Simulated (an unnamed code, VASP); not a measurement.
How long does r²SCAN take for MgZn3?

The system is a crystal of composition MgZn3. A run at the r²SCAN level (4 atoms, 10×10×10 k mesh) finished in 94 s in the unnamed code, on 1 thread of an Arm Neoverse N1.

Cell: 4 atoms, space group Pm-3m, edges of 4.038 Å, angles of 90°, 16.47 Å³ per atom. Single points with forces, stress, bands on a path, DOS, Bader charges and populations, run with the unnamed code. Settings: a 10×10×10 k mesh; no spin polarisation. Hardware for each run: 1 thread of an Arm Neoverse N1.

Method  Basis        Gap (eV)  Pressure (GPa)  Wall time  Notes
LDA     PAW, 420 eV  none      −6.4            58 s
PBE     PAW, 420 eV  none      0.0             58 s       also fields on a grid
r²SCAN  PAW, 500 eV  none      −2.9            94 s

No ratio to PBE is drawn for r²SCAN, since the runs differ in settings.

Starting cell: 4 atoms, space group Pm-3m, edges of 4.330 Å, angles of 90°, 20.30 Å³ per atom. Relaxations of cell and atoms, computed with VASP 6.6.1. Settings: no spin polarisation.

Method  Basis                 k mesh    Relaxed volume (Å³/atom)  Gap (eV)  Hardware
LDA     PAW (Mg, Zn), 600 eV  10×10×10  33.42                     none      1 MPI rank, Intel Xeon
r²SCAN  PAW (Mg, Zn), 660 eV  6×6×6     36.55                     none      1 MPI rank, Intel Xeon Platinum 8481C (Sapphire Rapids)

The r²SCAN (unnamed code) run was launched with:
    dft run input.yaml --threads 1 --pin off --max-ram 2560MiB --backend cpu --events-out ev --progress --plain --runs-dir out

Times are wall-clock times, each measured once on a host shared with other jobs, which makes it rough. The times of the unnamed code are those of a development build of December 2026. The results hold for the settings shown, and need not be converged.
